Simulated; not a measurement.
Timings for FeSi216: PBEsol and HSE06

The system is a supercell of composition FeSi216 with a charge of −1 per cell. A run at the HSE06 level (217 atoms, 1×1×1 shifted k mesh) took 16 min, on one NVIDIA GB300 GPU and 8 threads of an Arm Neoverse V2.

Cell: 217 atoms, edges of 16.298 Å, angles of 90°, 19.95 Å³ per atom. Single point with forces, populations and analysis of states, computed with an electronic-structure code. Settings: plane waves to 420 eV with PAW; a 1×1×1 shifted k mesh; spin-polarised; symmetry off. HSE06 took 16 min on one NVIDIA GB300 GPU and 8 threads of an Arm Neoverse V2. Result: largest force 0.257 eV/Å.

At one k point in this cell, the results of HSE06 may be off.

Starting cell: 217 atoms, edges of 16.298 Å, angles of 90°, 19.95 Å³ per atom. Its atoms' positions may differ from those above. Relaxation of the atoms, run with an electronic-structure code. Further output: populations. Settings: plane waves to 420 eV with PAW; a 1×1×1 shifted k mesh; spin-polarised; symmetry off. PBEsol took 18 s on one NVIDIA GB200 GPU and 8 threads of an Arm Neoverse V2. Result: no gap, net moment 1.59 μB.

The HSE06 run was launched with:
    dft run in.yaml --threads 8 --pin off --max-ram 118750MiB --runs-dir r --events-out ev --progress --plain --backend cuda --devices 0,

Each time is the wall time of a single run on a host shared with other jobs, which makes it rough. Other jobs may have used the GPU too. The times of the program are those of a development build of December 2026. With spin, its times can include a search for a lower state. The results hold for the settings shown, and need not be converged.
